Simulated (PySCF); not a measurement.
# C6H9BO2 at 2 levels of theory: results, times and hardware

C6H9BO2 (SMILES [BH2-]1OC=C(C2CC2)C=[O+]1) has 18 atoms, and is taken here as neutral and with spin multiplicity 1. An NMR calculation at the PBE0/pcSseg-1 level (198 basis functions) finished in 90 s in PySCF, on 1 thread of an Intel Xeon at 2.5 GHz. Every run below took under five minutes.

Neighbour distances include: C–O 1.27 Å, B–O 1.53 to 1.54 Å, C–C 1.40 to 1.51 Å, C–H 1.09 to 1.10 Å. NMR calculations, run with PySCF 2.14.0 (with in-house routines). Settings: pcSseg-1 (198 functions); density fitting. Each run used 1 thread of an Intel Xeon at 2.5 GHz.

| Method | Mean C shielding (ppm) | Mean H shielding (ppm) | HOMO–LUMO gap (eV) | Wall time | Notes |
| --- | --- | --- | --- | --- | --- |
| PBE0 | 99.4 | 28.33 | 4.24 | 90 s | continuum solvent, chloroform |
| WP04 | 86.8 | 28.89 | 3.23 | 90 s |  |

No cost ratio is given, since the runs differ in settings.

Each time is the wall time of a single run on a host shared with other jobs, which makes it rough. Results belong to these settings; their convergence is not shown here.
